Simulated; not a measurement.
What LDA and CCSD(T) cost for C3H12GaNOSi

C3H12GaNOSi has 19 atoms, and is taken here as neutral and with spin multiplicity 1. A run at the CCSD(T)/def2-SVP level (180 basis functions) took 21 s, on one NVIDIA H100 GPU and 2 threads of an AMD EPYC 7R13 (Zen 3). Every run below took under a minute.

Neighbour distances include: Ga–Si 2.41 Å, Ga–N 2.16 Å, Si–O 1.68 Å, C–O 1.40 Å. Single points, run with an electronic-structure code. Each one ran with one NVIDIA H100 GPU and 2 threads of an AMD EPYC 7R13 (Zen 3).

Method        Basis                       Energy (hartree)  Correlation energy (hartree)  HOMO–LUMO gap (eV)  Dipole (D)  Wall time  Notes
LDA           def2-TZVPP (413 functions)  −2459.68330       –                             4.06                –           5.5 s
BLYP-D4       def2-TZVPP (413 functions)  −2465.99148       –                             4.20                –           7.5 s
B97M-V        def2-TZVPP (413 functions)  −2465.53486       –                             4.65                –           16 s
r²SCAN-D4     def2-TZVPP (413 functions)  −2465.82771       –                             4.75                5.20        13 s       also forces
CAM-B3LYP-D4  def2-TZVPP (413 functions)  −2466.02556       –                             8.34                –           21 s
HSE06-D4      def2-TZVPP (413 functions)  −2465.32669       –                             5.37                –           14 s
PBE0-D4       def2-TZVPP (413 functions)  −2465.34937       –                             6.13                –           7.0 s
PBE-QIDH      def2-TZVPP (413 functions)  −2464.88190       –                             –                   –           21 s       19 frozen orbitals
MP2           def2-TZVPP (413 functions)  −2463.55820       −1.33973                      –                   –           22 s       19 frozen orbitals
RPA@PBE       def2-TZVPP (413 functions)  −2464.32392       −2.20946                      –                   –           13 s       19 frozen orbitals
CCSD(T)       def2-SVP (180 functions)    −2462.79237       −1.21161                      –                   –           21 s       19 frozen orbitals

No ratio to LDA/def2-TZVPP is drawn for the higher levels, because of different settings or a GPU on a shared host. A busy host probably lengthened the run of RPA@PBE/def2-TZVPP.

The CCSD(T)/def2-SVP run was launched with:
    dft run in.yaml --threads 2 --pin off --events-out ev --progress --plain --max-ram 32768MiB --backend cuda --devices 0, --max-vram 18GiB

Each time is the wall time of a single run on a shared host, where other jobs can slow it. Other jobs may have used the GPU too. The program was a development build of December 2026, and later builds may differ in speed. Unless noted, its times include a search for a lower state from other starts. The results hold for the settings shown, and need not be converged.
